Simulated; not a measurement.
# Nb2O3 at 2 levels of theory: results, times and hardware

The system is a crystal of composition Nb2O3. A relaxation of cell and atoms at the r²SCAN level (5 atoms, 6×6×4 k mesh) finished in 3.5 min, on 1 thread of an Arm Neoverse V2. Every run below took under five minutes.

Starting cell: 5 atoms, space group P-3m1, edges of 3.525, 3.525 and 5.484 Å, angles of 90°, 90° and 120°, 11.80 Å³ per atom. Relaxations of cell and atoms, run with an electronic-structure code. Further output: populations. Settings: a 6×6×4 k mesh; spin-polarised. Hardware for each run: 1 thread of an Arm Neoverse V2.
- PBE (plane waves to 420 eV with PAW): 60 s; relaxed volume 10.60 Å³/atom, no gap
- r²SCAN (plane waves to 500 eV with PAW): 3.5 min; relaxed volume 10.42 Å³/atom, no gap

No cost ratio is given, since the runs differ in settings.

The r²SCAN run was launched with `dft run input.yaml --threads 1 --pin off --max-ram 3072MiB --backend cpu --events-out ev --progress --plain --runs-dir out`.

Times are wall-clock times, each measured once on a host shared with other jobs, which makes it rough. The times of the program are those of a development build of December 2026. Some runs may not have reached the lowest state. Results belong to these settings; their convergence is not shown here.
